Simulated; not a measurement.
# CH7GaN2O at 2 levels of theory: results, times and hardware

CH7GaN2O (SMILES [NH3+][GaH2-][NH]C=O) has 12 atoms, and is taken here as neutral and with spin multiplicity 1. A run at the CCSD(T)/def2-SVP level (123 basis functions) needed 26 s, on 2 threads of an Arm Neoverse V1. Every run below took under a minute.

Neighbour distances include: Ga–N 1.96 to 2.06 Å, C–O 1.23 Å, C–N 1.33 Å, Ga–H 1.57 Å. Single points, computed with an electronic-structure code. Each one ran with 2 threads of an Arm Neoverse V1.
- MP2 (def2-TZVPP, 270 functions; 13 frozen orbitals): 9.0 s; energy −2150.18077 hartree, correlation energy −1.07406 hartree
- CCSD(T) (def2-SVP, 123 functions; 13 frozen orbitals): 26 s; energy −2149.53894 hartree, correlation energy −0.94740 hartree

No ratio is drawn from the two times, since the runs differ in settings.

The CCSD(T)/def2-SVP run was launched with `dft run input.yaml --threads 2 --pin off --max-ram 5220MiB --events-out events.jsonl --progress --plain --runs-dir runs`.

Each time is the wall time of a single run on a shared host, where other jobs can slow it. The times of the program are those of a development build of December 2026. Unless noted, its times include a search for a lower state from other starts. Results belong to these settings; their convergence is not shown here.
